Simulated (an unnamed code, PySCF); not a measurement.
# How long does CCSD(T) take for C5H12B2?

C5H12B2 (SMILES CBCBC1CC1) has 19 atoms, and is taken here as neutral and with spin multiplicity 1. A run at the CCSD(T)/def2-SVP level (158 basis functions) took 45 s in the unnamed code, on 4 threads of an Arm Neoverse V1.

Neighbour distances: C–C 1.48 to 1.53 Å, B–C 1.54 to 1.57 Å, C–H 1.09 to 1.11 Å, B–H 1.22 Å. Single points, computed with the unnamed code. Hardware for each run: 4 threads of an Arm Neoverse V1.
- MP2 (def2-TZVPP, 385 functions; 7 frozen orbitals): 15 s; energy −246.81193 hartree, correlation energy −1.05738 hartree
- CCSD(T) (def2-SVP, 158 functions; 7 frozen orbitals): 45 s; energy −246.47678 hartree, correlation energy −0.98432 hartree

No ratio is drawn from the two times, since the runs differ in settings.

Another geometry was used too. Neighbour distances: C–C 1.48 to 1.52 Å, B–C 1.55 to 1.58 Å, C–H 1.08 to 1.09 Å, B–H 1.17 Å. NMR calculation with field gradients, run with PySCF 2.14.0 (with in-house routines). Settings: pcSseg-1 (179 functions); density fitting; PBE0. Result: mean C shielding 162.7 ppm, mean H shielding 29.24 ppm, HOMO–LUMO gap 6.67 eV.

Neighbour distances: C–C 1.48 to 1.52 Å, B–C 1.55 to 1.58 Å, C–H 1.08 to 1.09 Å, B–H 1.17 Å. Single point, run with the unnamed code. Settings: def2-SVP (158 functions); no search from other starts. r²SCAN-D4 took 2.1 s on 4 threads of an Arm Neoverse V1. Result: energy −247.07883 hartree.

The CCSD(T)/def2-SVP run was launched with `dft run input.yaml --threads 4 --pin off --max-ram 7830MiB --events-out events.jsonl --progress --plain --runs-dir runs`.

Each time is the wall time of a single run on a shared host, where other jobs can slow it. The unnamed code was a development build of December 2026, and later builds may differ in speed. Unless noted, its times include a search for a lower state from other starts. Results belong to these settings; their convergence is not shown here.
